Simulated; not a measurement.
# The cost of calculations on Ge2SiNH5

Ge2SiNH5 has 9 atoms, and is taken here as neutral and with spin multiplicity 1. A run at the r²SCAN-D4/def2-SVP level (121 basis functions) needed 1.4 s, on 2 threads of an Intel Xeon 6975P-C (Granite Rapids). Every run below took under ten seconds.

Neighbour distances include: Ge–Si 2.44 Å, Ge–N 1.83 to 1.86 Å, Ge–H 1.65 Å, Si–H 1.47 to 1.48 Å. Single points, computed with an electronic-structure code. Hardware for each run: 2 threads of an Intel Xeon 6975P-C (Granite Rapids).
- r²SCAN-D4 (def2-SVP, 121 functions; no search from other starts): 1.4 s; energy −4500.50591 hartree, HOMO–LUMO gap 1.97 eV
- HF (STO-3G, 55 functions): 0.32 s; energy −4445.71984 hartree

No ratio is drawn from the two times, since the runs differ in settings.

The r²SCAN-D4/def2-SVP run was launched with `dft run input.yaml --threads 2 --pin off --max-ram 4350MiB --events-out events.jsonl --progress --plain --runs-dir runs`.

Each time is the wall time of a single run on a shared host, where other jobs can slow it. The program was a development build of December 2026, and later builds may differ in speed. Unless noted, its times include a search for a lower state from other starts. Results belong to these settings; their convergence is not shown here.
